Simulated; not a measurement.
# How long does r²SCAN take for ZrRh2Sn?

The system is a crystal of composition ZrRh2Sn. A relaxation of cell and atoms at the r²SCAN level (4 atoms, 12×12×12 k mesh) finished in 99 s, on 1 thread of an Arm Neoverse V2. Every run below took under five minutes.

Starting cell: 4 atoms, space group Fm-3m, edges of 4.619 Å, angles of 60°, 17.42 Å³ per atom. Relaxations of cell and atoms, run with an electronic-structure code. Settings: a 12×12×12 k mesh; no spin polarisation.

| Method | Basis | Relaxed volume (Å³/atom) | Gap (eV) | Wall time | Hardware |
| --- | --- | --- | --- | --- | --- |
| PBE | PAW, 420 eV | 17.40 | none | 45 s | 1 thread, Arm Neoverse V1 |
| r²SCAN | PAW, 500 eV | 17.05 | none | 99 s | 1 thread, Arm Neoverse V2 |

No cost ratio is given, since the runs differ in hardware and settings.

The r²SCAN run was launched with `dft run input.yaml --threads 1 --pin off --max-ram 2560MiB --backend cpu --events-out ev --progress --plain --runs-dir out`.

Each time is the wall time of a single run on a shared host, where other jobs can slow it. The program was a development build of December 2026, and later builds may differ in speed. Results belong to these settings; their convergence is not shown here.
